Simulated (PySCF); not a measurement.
# C5H4AlF3O2: results and run times by method

C5H4AlF3O2 (SMILES FC(F)=C(F)C1=C[O][AlH2-][O+]=C1) has 15 atoms, and is taken here as neutral and with spin multiplicity 1. An NMR calculation at the PBE0/pcSseg-1 level (214 basis functions) needed 29 s in PySCF, on 1 thread of an Arm Neoverse V2. Every run below took under five minutes.

Neighbour distances include: Al–O 1.87 Å, C–F 1.30 to 1.34 Å, C–O 1.26 Å, C–C 1.34 to 1.46 Å. NMR calculations, computed with PySCF 2.14.0 (with in-house routines). Settings: density fitting. Hardware for each run: 1 thread of an Arm Neoverse V2.

| Method | Basis | Mean C shielding (ppm) | Mean H shielding (ppm) | HOMO–LUMO gap (eV) | Wall time | Notes |
| --- | --- | --- | --- | --- | --- | --- |
| KT2 | pcSseg-2 (459 functions) | 31.0 | 24.64 | 2.28 | 2.4 min |  |
| PBE0 | pcSseg-1 (214 functions) | 26.7 | 24.90 | 4.36 | 29 s | continuum solvent, dichloromethane |

No ratio is drawn from the two times, since the runs differ in settings.

Each time is the wall time of a single run on a host shared with other jobs, which makes it rough. The results hold for the settings shown, and need not be converged.
